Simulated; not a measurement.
# C6NO5SW at 3 levels of theory: results, times and hardware

C6NO5SW has 14 atoms, and is taken here as neutral and with spin multiplicity 2. A run at the PBE0-D4/def2-SVP level (218 basis functions) finished in 89 s, on 4 threads of an Arm Neoverse V1. Every run below took under five minutes.

Neighbour distances include: W–N 2.17 Å, W–C 2.01 to 2.06 Å, C–S 1.63 Å, C–O 1.17 to 1.18 Å. Single points, computed with an electronic-structure code. Settings: def2-SVP (218 functions); unrestricted; no search from other starts; core potential. Hardware for each run: 4 threads of an Arm Neoverse V1.
- PBE-D4 (started from an earlier run): 27 s; energy −1123.50835 hartree
- r²SCAN-D4 (started from an earlier run): 64 s; energy −1123.97329 hartree
- PBE0-D4: 89 s; energy −1123.41423 hartree

No ratio to PBE-D4 is drawn for r²SCAN-D4 or PBE0-D4, because of different settings or a start from an earlier run.

The PBE0-D4 run was launched with `dft run in.yaml --threads 4 --pin off --events-out ev --progress --plain --max-ram 6963MiB`.

Each time is the wall time of a single run on a host shared with other jobs, which makes it rough. The times of the program are those of a development build of December 2026. Results belong to these settings; their convergence is not shown here.
